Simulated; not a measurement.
# Timings for C3H6AlNO: LDA, CCSD(T) and more

C3H6AlNO (SMILES C=C1[NH][AlH][CH2]O1) has 12 atoms, and is taken here as neutral and with spin multiplicity 1. A run at the CCSD(T)/def2-TZVPP level (281 basis functions) took 4.9 min, on 4 threads of an Arm Neoverse V2.

Neighbour distances include: Al–N 1.78 Å, Al–C 1.96 Å, C–O 1.36 to 1.44 Å, C–N 1.39 Å. Single points, run with an electronic-structure code. Hardware for each run: 4 threads of an Arm Neoverse V2.

| Method | Basis | Energy (hartree) | Correlation energy (hartree) | HOMO–LUMO gap (eV) | Dipole (D) | Wall time | Notes |
| --- | --- | --- | --- | --- | --- | --- | --- |
| LDA | def2-TZVPP (281 functions) | −487.31939 | – | 2.67 | – | 1.8 s |  |
| BLYP-D4 | def2-TZVPP (281 functions) | −490.37692 | – | 2.66 | – | 2.9 s |  |
| B97M-V | def2-TZVPP (281 functions) | −490.34994 | – | 3.01 | – | 12 s |  |
| r²SCAN-D4 | def2-TZVPP (281 functions) | −490.27185 | – | 3.15 | 3.00 | 6.5 s | also forces |
| HSE06-D4 | def2-TZVPP (281 functions) | −490.02128 | – | 3.73 | – | 4.3 s |  |
| PBE0-D4 | def2-TZVPP (281 functions) | −490.04067 | – | 4.48 | – | 4.2 s |  |
| ωB97X-V | def2-TZVPP (281 functions) | −490.31593 | – | 8.56 | – | 11 s |  |
| PBE-QIDH | def2-TZVPP (281 functions) | −489.90410 | – | – | – | 8.0 s | 10 frozen orbitals |
| MP2 | def2-QZVPP (535 functions) | −489.50931 | −1.06867 | – | – | 33 s | 10 frozen orbitals |
| RPA@PBE | def2-TZVPP (281 functions) | −489.96307 | −1.61087 | – | – | 11 s | 10 frozen orbitals |
| CCSD(T) | def2-TZVPP (281 functions) | −489.49995 | −1.07772 | – | – | 4.9 min | 10 frozen orbitals |

On like hardware and at like settings, PBE-QIDH/def2-TZVPP took about 4.5 times as long as LDA/def2-TZVPP, RPA@PBE/def2-TZVPP about 5.8 times and CCSD(T)/def2-TZVPP about 160 times. No ratio to LDA/def2-TZVPP is drawn for r²SCAN-D4/def2-TZVPP or MP2/def2-QZVPP, since the runs differ in settings.

Times are wall-clock times, each measured once on a host shared with other jobs, which makes it rough. The program was a development build of December 2026, and later builds may differ in speed. Unless noted, its times include a search for a lower state from other starts. The results hold for the settings shown, and need not be converged.
